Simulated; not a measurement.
# The cost of calculations on C6H7N2O

C6H7N2O (SMILES CC(C#N)[n+]1ccoc1) has 16 atoms, and is taken here with a charge of +1 and with spin multiplicity 1. A run at the r²SCAN-D4/def2-SVP level (161 basis functions) needed 1.4 s, on 4 threads of an Intel Xeon Platinum 8375C (Ice Lake). Every run below took under ten seconds.

Neighbour distances: C–O 1.30 to 1.34 Å, C–N 1.14 to 1.46 Å, C–C 1.36 to 1.53 Å, C–H 1.07 to 1.10 Å. Single points, run with an electronic-structure code. Hardware for each run: 4 threads of an Intel Xeon Platinum 8375C (Ice Lake).

| Method | Basis | Energy (hartree) | Wall time | Notes |
| --- | --- | --- | --- | --- |
| r²SCAN-D4 | def2-SVP (161 functions) | −416.72746 | 1.4 s | no search from other starts |
| HF | STO-3G (52 functions) | −409.62293 | 0.24 s |  |

No cost ratio is given, since the runs differ in settings.

The r²SCAN-D4/def2-SVP run was launched with `dft run input.yaml --threads 4 --pin off --max-ram 7830MiB --events-out events.jsonl --progress --plain --runs-dir runs`.

Each time is the wall time of a single run on a shared host, where other jobs can slow it. The times of the program are those of a development build of December 2026. Unless noted, its times include a search for a lower state from other starts. Results belong to these settings; their convergence is not shown here.
